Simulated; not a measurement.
# The cost of calculations on C2H8BGaO

C2H8BGaO (SMILES B[CH2][Ga]([CH3])[OH]) has 13 atoms, and is taken here as neutral and with spin multiplicity 1. A run at the CCSD(T)/def2-SVP level (128 basis functions) needed 17 s, on 2 threads of an Intel Xeon Platinum 8488C (Sapphire Rapids). Every run below took under a minute.

Neighbour distances include: Ga–O 1.80 Å, Ga–C 1.96 to 2.03 Å, B–C 1.52 Å, O–H 0.97 Å. Single points, run with an electronic-structure code. Hardware for each run: 2 threads of an Intel Xeon Platinum 8488C (Sapphire Rapids).

| Method | Basis | Energy (hartree) | Correlation energy (hartree) | Wall time | Notes |
| --- | --- | --- | --- | --- | --- |
| MP2 | def2-TZVPP (284 functions) | −2104.22578 | −0.93448 | 7.2 s | 13 frozen orbitals |
| CCSD(T) | def2-SVP (128 functions) | −2103.67559 | −0.84544 | 17 s | 13 frozen orbitals |

No cost ratio is given, since the runs differ in settings.

Another geometry was used too. Neighbour distances include: Ga–O 1.73 Å, Ga–C 2.04 to 2.09 Å, B–C 1.53 Å, O–H 0.95 Å. Single point, run with an electronic-structure code. Settings: def2-SVP (128 functions); no search from other starts. r²SCAN-D4 took 1.6 s on 2 threads of an Intel Xeon Platinum 8488C (Sapphire Rapids). Result: energy −2105.46943 hartree, HOMO–LUMO gap 4.69 eV.

The CCSD(T)/def2-SVP run was launched with `dft run input.yaml --threads 2 --pin off --max-ram 5220MiB --events-out events.jsonl --progress --plain --runs-dir runs`.

Each time is the wall time of a single run on a host shared with other jobs, which makes it rough. The times of the program are those of a development build of December 2026. Unless noted, its times include a search for a lower state from other starts. Results belong to these settings; their convergence is not shown here.
